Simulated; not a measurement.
# Ga2GeH: results and run times by method

Ga2GeH has 4 atoms, and is taken here with a charge of +1 and with spin multiplicity 3, which need not be its ground state. A run at the CCSD(T)/cc-pVDZ level (86 basis functions) took 1.8 min, on 1 thread of an AMD EPYC 7B13 (Zen 3).

Neighbour distances: Ga–Ge 2.44 Å, Ga–Ga 2.63 Å, Ga–H 1.86 to 1.90 Å. Single points, run with an electronic-structure code. Settings: cc-pVDZ (86 functions). Each one ran with 1 thread of an AMD EPYC 7B13 (Zen 3).

| Method | Energy (hartree) | Correlation energy (hartree) | Wall time | Notes |
| --- | --- | --- | --- | --- |
| HF | −5922.07459 | – | 24 s | unrestricted |
| CCSD(T) | −5922.26335 | −0.19935 | 1.8 min | 42 frozen orbitals; restricted open-shell; also forces |

No ratio is drawn from the two times, since the runs differ in settings. ⟨S²⟩ of the unrestricted determinant reaches 2.16, against 2.00 for a pure spin state. The T1 diagnostic reaches 0.061, so coupled cluster is less dependable here than usual.

The CCSD(T) run was launched with `dft run in.yaml --threads 1 --pin off --events-out ev --progress --plain --max-ram 2393MiB`.

Times are wall-clock times, each measured once on a host shared with other jobs, which makes it rough. The program was a development build of December 2026, and later builds may differ in speed. Unless noted, its times include a search for a lower state from other starts. The results hold for the settings shown, and need not be converged.
